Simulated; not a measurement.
# The cost of calculations on WCu34

The system is a supercell of composition WCu34. A run at the r²SCAN level (35 atoms, 3×3×2 k mesh) needed 11 s, on one NVIDIA H100 GPU and 2 threads of an AMD EPYC 7R13 (Zen 3).

Cell: 35 atoms, edges of 7.701, 7.701 and 10.268 Å, angles of 60°, 12.30 Å³ per atom. Single points with forces, computed with an electronic-structure code. Settings: a 3×3×2 k mesh; no spin polarisation. Hardware for each run: one NVIDIA H100 GPU and 2 threads of an AMD EPYC 7R13 (Zen 3).

| Method | Basis | Gap (eV) | Largest force (eV/Å) | Wall time |
| --- | --- | --- | --- | --- |
| LDA | PAW (an earlier set), 420 eV | none | 0.067 | 14 s |
| PBEsol | PAW (an earlier set), 420 eV | none | 0.039 | 15 s |
| r²SCAN | PAW (an earlier set), 500 eV | none | 0.038 | 11 s |

No ratio to LDA is drawn for r²SCAN, since the runs differ in settings.

Times are wall-clock times, each measured once on a host shared with other jobs, which makes it rough. Other jobs may have used the GPU too. The times of the program are those of a development build of December 2026. Results belong to these settings; their convergence is not shown here.
